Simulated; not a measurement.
# Timings for W24HSe48: PBE, HSE06 and more

The system is a supercell of composition W24HSe48 with a charge of −1 per cell. A run at the HSE06 level (73 atoms, 1×1×1 shifted k mesh) needed 73 s, on one NVIDIA H100 GPU and 4 threads of an AMD EPYC 7R13 (Zen 3), building on an earlier run. Every run below took under five minutes.

Cell: 73 atoms, edges of 11.258, 11.258 and 12.826 Å, angles of 90°, 90° and 120°, 19.29 Å³ per atom. Single points with forces, computed with an electronic-structure code. Settings: no spin polarisation. Hardware for each run: one NVIDIA H100 GPU and 4 threads of an AMD EPYC 7R13 (Zen 3).

| Method | Basis | k mesh | Gap (eV) | Largest force (eV/Å) | Wall time | Notes |
| --- | --- | --- | --- | --- | --- | --- |
| PBE | PAW (an earlier set), 420 eV | 2×2×2 shifted | 0.63 | 0.116 | 23 s | started from an earlier run; also populations and analysis of states |
| r²SCAN | PAW (an earlier set), 500 eV | 2×2×2 shifted | 0.72 | 0.351 | 20 s |  |
| HSE06 | PAW (an earlier set), 420 eV | 1×1×1 shifted | 1.30 | 0.554 | 73 s | started from an earlier run; also populations and analysis of states |

No ratio to PBE is drawn for r²SCAN or HSE06, since the runs differ in settings.

Each time is the wall time of a single run on a shared host, where other jobs can slow it. Other jobs may have used the GPU too. The times of the program are those of a development build of December 2026. Gaps lie between the cell's highest filled and lowest empty level on the k mesh. The results hold for the settings shown, and need not be converged.
